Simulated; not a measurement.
Timings for COS: PBE0 and B2PLYP

COS has 3 atoms, and is taken here with a charge of +2 and with spin multiplicity 1. A run at the B2PLYP/def2-TZVPD level (123 basis functions) took 12 s, on 2 threads of an AMD EPYC 7R13 (Zen 3). Every run below took under a minute.

Neighbour distances: C–S 1.63 Å, C–O 1.13 Å. Single point, run with an electronic-structure code. Settings: def2-TZVPD (123 functions). PBE0 took 2.0 s on 1 thread of an Arm Neoverse V2. Result: energy −510.16372 hartree.

Another geometry was used too. Neighbour distances: C–S 1.62 Å, C–O 1.13 Å. Single point, run with an electronic-structure code. Settings: def2-TZVPD (123 functions). B2PLYP (7 frozen orbitals) took 12 s on 2 threads of an AMD EPYC 7R13 (Zen 3). Result: energy −510.23976 hartree.

The B2PLYP run was launched with:
    dft run in.yaml --threads 2 --pin off --events-out ev --progress --plain --max-ram 32768MiB --backend cpu

Each time is the wall time of a single run on a shared host, where other jobs can slow it. The times of the program are those of a development build of December 2026. Unless noted, its times include a search for a lower state from other starts. The results hold for the settings shown, and need not be converged.
